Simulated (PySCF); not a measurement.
# How long does TPSSh take for CeBr2?

CeBr2 has 3 atoms, and is taken here with a charge of +1 and with spin multiplicity 1. A run at the TPSSh level (97 basis functions) needed 12 s in PySCF, on 2 threads of an Arm Neoverse V1, building on an earlier run. Every run below took under a minute.

Neighbour distances: Ce–Br 2.63 Å. Single points with forces, computed with PySCF 2.14.0. Settings: Ce lcecp-1-SVP with ECP47, Br def2-SVP (97 functions); density fitting; one f electron in the core, outside the multiplicity; started from an earlier run. Each run used 2 threads of an Arm Neoverse V1.

| Method | Energy (hartree) | HOMO–LUMO gap (eV) | Wall time |
| --- | --- | --- | --- |
| r²SCAN | −5179.83815 | 3.93 | 9.1 s |
| TPSSh | −5179.67626 | 4.28 | 12 s |

No cost ratio is given, because of a start from an earlier run.

The TPSSh run was launched with `OMP_NUM_THREADS=2 python run.py`.

Times are wall-clock times, each measured once on a host shared with other jobs, which makes it rough. The results hold for the settings shown, and need not be converged.
